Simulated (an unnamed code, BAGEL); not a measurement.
# How long does PBE0 take for C2H6ClSi?

C2H6ClSi has 10 atoms, and is taken here with a charge of −1 and with spin multiplicity 1. A run at the PBE0/def2-TZVPD level (217 basis functions) finished in 6.6 s in the unnamed code, on 2 threads of an Intel Xeon at 2.5 GHz (Skylake/Cascade Lake).

Neighbour distances: Si–Cl 2.10 Å, Si–C 1.88 Å, C–H 1.10 Å. Single point, computed with the unnamed code. Settings: def2-TZVPD (217 functions); no search from other starts. PBE0 took 6.6 s on 2 threads of an Intel Xeon at 2.5 GHz (Skylake/Cascade Lake). Result: energy −829.24940 hartree.

Another geometry was used too. Neighbour distances: Si–Cl 2.32 Å, Si–C 1.93 Å, C–H 1.09 Å. Single point, run with BAGEL 1.2.2. Settings: 6-31G* (76 functions); density fitting with qzvpp-jkfit. HF took 1.3 s on 1 thread of an Arm Neoverse V2. Result: energy −827.66853 hartree, HOMO–LUMO gap 10.90 eV.

The PBE0/def2-TZVPD run was launched with `dft run input.yaml --threads 2 --pin off --max-ram 4350MiB --events-out events.jsonl --progress --plain --runs-dir runs`.

Times are wall-clock times, each measured once on a shared host, where other jobs can slow it. The unnamed code was a development build of December 2026, and later builds may differ in speed. The results hold for the settings shown, and need not be converged.
